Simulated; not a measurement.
# Timings for CH5BOSi: PBE, CCSD(T) and more

CH5BOSi has 9 atoms, and is taken here as neutral and with spin multiplicity 1. A run at the CCSD(T)/def2-TZVPP level (205 basis functions) needed 59 s, on 2 threads of an Arm Neoverse V2. Every run below took under a minute.

Neighbour distances include: Si–O 1.70 Å, Si–C 1.86 Å, B–Si 2.21 Å, B–O 1.37 Å. Single points, run with an electronic-structure code. Settings: def2-TZVPP (205 functions). Hardware for each run: 2 threads of an Arm Neoverse V2.

| Method | Energy (hartree) | Correlation energy (hartree) | HOMO–LUMO gap (eV) | Wall time | Notes |
| --- | --- | --- | --- | --- | --- |
| PBE-D4 | −430.48252 | – | – | 2.2 s |  |
| r²SCAN-D4 | −430.70646 | – | – | 4.8 s |  |
| B3LYP-D4 | −430.85044 | – | – | 2.8 s |  |
| PBE0-D4 | −430.52634 | – | 7.71 | 2.9 s |  |
| ωB97M-V | −430.73320 | – | – | 9.5 s |  |
| CCSD(T) | −430.07850 | −0.68040 | – | 59 s | 8 frozen orbitals |

At the same numerical settings on the same kind of machine, r²SCAN-D4 took about 2.2 times as long as PBE-D4, ωB97M-V about 4.3 times and CCSD(T) about 27 times.

The CCSD(T) run was launched with `dft run in.yaml --threads 2 --pin off --events-out ev --progress --plain --max-ram 4352MiB`.

Times are wall-clock times, each measured once on a shared host, where other jobs can slow it. The times of the program are those of a development build of December 2026. Unless noted, its times include a search for a lower state from other starts. Results belong to these settings; their convergence is not shown here.
